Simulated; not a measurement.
# What LDA and CCSD(T) cost for C2H6GaNO

C2H6GaNO has 11 atoms, and is taken here as neutral and with spin multiplicity 1. A run at the CCSD(T)/def2-TZVPP level (256 basis functions) needed 55 s, on 4 threads of an Intel Xeon 6975P-C (Granite Rapids).

Neighbour distances include: Ga–O 1.90 Å, Ga–N 2.11 Å, C–O 1.31 Å, C–N 1.45 Å. Single points, run with an electronic-structure code. Each one ran with 4 threads of an Intel Xeon 6975P-C (Granite Rapids).

| Method | Basis | Energy (hartree) | Correlation energy (hartree) | HOMO–LUMO gap (eV) | Dipole (D) | Wall time | Notes |
| --- | --- | --- | --- | --- | --- | --- | --- |
| LDA | def2-TZVPP (256 functions) | −2130.00928 | – | 4.39 | – | 1.1 s |  |
| BLYP-D4 | def2-TZVPP (256 functions) | −2134.77346 | – | 4.26 | – | 1.6 s |  |
| B97M-V | def2-TZVPP (256 functions) | −2134.35887 | – | 4.82 | – | 5.5 s |  |
| r²SCAN-D4 | def2-TZVPP (256 functions) | −2134.63309 | – | 5.16 | 3.99 | 3.2 s | also forces |
| HSE06-D4 | def2-TZVPP (256 functions) | −2134.25629 | – | 5.61 | – | 2.4 s |  |
| PBE0-D4 | def2-TZVPP (256 functions) | −2134.26831 | – | 6.37 | – | 2.2 s |  |
| r²SCAN0-D4 | def2-TZVPP (256 functions) | −2134.57834 | – | 6.88 | – | 3.2 s |  |
| B2PLYP | def2-TZVPP (256 functions) | −2134.22552 | – | – | – | 4.3 s | 13 frozen orbitals |
| MP2 | def2-QZVPP (497 functions) | −2133.24789 | −1.30706 | – | – | 16 s | 13 frozen orbitals |
| RPA@PBE | def2-TZVPP (256 functions) | −2133.40558 | −1.59258 | – | – | 3.3 s | 13 frozen orbitals |
| CCSD(T) | def2-TZVPP (256 functions) | −2132.96231 | −1.07130 | – | – | 55 s | 13 frozen orbitals |

With matching settings and hardware, B2PLYP/def2-TZVPP took about 3.7 times as long as LDA/def2-TZVPP, RPA@PBE/def2-TZVPP about 2.8 times and CCSD(T)/def2-TZVPP about 47 times. No ratio to LDA/def2-TZVPP is drawn for r²SCAN-D4/def2-TZVPP or MP2/def2-QZVPP, since the runs differ in settings.

The CCSD(T)/def2-TZVPP run was launched with `dft run in.yaml --threads 4 --pin off --events-out ev --progress --plain --max-ram 10444MiB`.

Times are wall-clock times, each measured once on a host shared with other jobs, which makes it rough. The program was a development build of December 2026, and later builds may differ in speed. Unless noted, its times include a search for a lower state from other starts. The results hold for the settings shown, and need not be converged.
